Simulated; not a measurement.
# How long does CCSD(T) take for Si3Se2?

Si3Se2 has 5 atoms, and is taken here with a charge of +1 and with spin multiplicity 2. A run at the CCSD(T)/def2-SVP level (118 basis functions) finished in 27 s, on 4 threads of an Arm Neoverse V2, building on an earlier run. Every run below took under a minute.

Neighbour distances: Si–Se 2.22 to 2.52 Å, Si–Si 2.28 Å. Single points, computed with an electronic-structure code. Settings: unrestricted; no search from other starts. Hardware for each run: 4 threads of an Arm Neoverse V2.

| Method | Basis | Energy (hartree) | Correlation energy (hartree) | Wall time | Notes |
| --- | --- | --- | --- | --- | --- |
| PBE-D4 | def2-TZVP (207 functions) | −5670.25026 | – | 4.9 s | started from an earlier run; also forces |
| revPBE-D4 | def2-TZVP (207 functions) | −5670.84336 | – | 4.3 s | started from an earlier run |
| r²SCAN-D4 | def2-TZVP (207 functions) | −5671.27734 | – | 13 s | started from an earlier run |
| HF | STO-3G (63 functions) | −5603.77473 | – | 0.80 s |  |
| CAM-B3LYP-D4 | def2-TZVP (207 functions) | −5671.61551 | – | 15 s | started from an earlier run |
| PBE0-D4 | def2-TZVP (207 functions) | −5670.45737 | – | 11 s | started from an earlier run |
| r²SCAN0-D4 | def2-TZVP (207 functions) | −5671.24015 | – | 19 s | started from an earlier run |
| MP2 | def2-TZVP (207 functions) | −5667.08062 | −0.81871 | 9.5 s | 33 frozen orbitals; started from an earlier run |
| CCSD(T) | def2-SVP (118 functions) | −5666.11343 | −0.75975 | 27 s | 33 frozen orbitals; started from an earlier run |

No ratio to PBE-D4/def2-TZVP is drawn for the higher levels, since the runs differ in settings.

The CCSD(T)/def2-SVP run was launched with `dft run in.yaml --threads 4 --pin off --events-out ev --progress --plain --max-ram 4787MiB`.

Times are wall-clock times, each measured once on a shared host, where other jobs can slow it. The times of the program are those of a development build of December 2026. The results hold for the settings shown, and need not be converged.
